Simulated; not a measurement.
# What PBE and CCSD(T) cost for BeN

BeN has 2 atoms, and is taken here with a charge of +1 and with spin multiplicity 3, which need not be its ground state. A run at the CCSD(T)/def2-QZVPP level (93 basis functions) took 5.5 s, on 4 threads of an Arm Neoverse V2. Every run below took under a minute.

Neighbour distances: Be–N 1.61 Å. Single points, run with an electronic-structure code.

| Method | Basis | Energy (hartree) | Correlation energy (hartree) | Wall time | Hardware | Notes |
| --- | --- | --- | --- | --- | --- | --- |
| PBE | cc-pVDZ (28 functions) | −68.90286 | – | 0.78 s | 1 thread, Arm Neoverse V2 | unrestricted |
| r²SCAN | cc-pVDZ (28 functions) | −68.96422 | – | 1.3 s | 1 thread, Arm Neoverse V2 | unrestricted; also forces |
| HF | cc-pVDZ (28 functions) | −68.67539 | – | 0.18 s | 1 thread, Arm Neoverse V2 | unrestricted |
| B3LYP | cc-pVDZ (28 functions) | −69.00702 | – | 0.57 s | 1 thread, Arm Neoverse V2 | unrestricted |
| BHLYP | cc-pVDZ (28 functions) | −68.97873 | – | 0.42 s | 1 thread, Arm Neoverse V2 | unrestricted |
| ωB97X-V | cc-pVDZ (28 functions) | −68.97825 | – | 1.6 s | 1 thread, Arm Neoverse V2 | unrestricted |
| B2PLYP | cc-pVDZ (28 functions) | −68.93773 | – | 1.0 s | 1 thread, Arm Neoverse V2 | 2 frozen orbitals; unrestricted |
| RPA@PBE | cc-pVDZ (28 functions) | −68.89149 | −0.23085 | 1.2 s | 1 thread, Arm Neoverse V2 | 2 frozen orbitals; unrestricted |
| FIC-NEVPT4(SD)(4,7) | cc-pVDZ (28 functions) | −68.81663 | – | 0.96 s | 1 thread, Arm Neoverse V2 | restricted open-shell |
| CCSD(T) | cc-pVDZ (28 functions) | −68.81389 | −0.13850 | 1.5 s | 1 thread, Arm Neoverse V2 | 2 frozen orbitals; unrestricted; also forces |
| CCSD(T) | def2-QZVPP (93 functions) | −68.87463 | −0.17943 | 5.5 s | 4 threads, Arm Neoverse V2 | 2 frozen orbitals; unrestricted |
| CCSDT(Q) | cc-pVDZ (28 functions) | −68.81533 | −0.13994 | 4.4 s | 1 thread, Arm Neoverse V2 | 2 frozen orbitals; unrestricted |
| full CI | cc-pVDZ (28 functions) | −68.81517 | – | 13 s | 1 thread, Arm Neoverse V2 | 2 frozen orbitals; restricted open-shell |

No ratio to PBE/cc-pVDZ is drawn for the higher levels, because of different hardware or settings or searches for a lower state. CCSDT(Q)/cc-pVDZ lies 1.44 millihartree below CCSD(T)/cc-pVDZ.

The CCSD(T)/def2-QZVPP run was launched with `dft run in.yaml --threads 4 --pin off --events-out ev --progress --plain --max-ram 9574MiB`.

Times are wall-clock times, each measured once on a shared host, where other jobs can slow it. The program was a development build of December 2026, and later builds may differ in speed. Unless noted, its times include a search for a lower state from other starts. The results hold for the settings shown, and need not be converged.
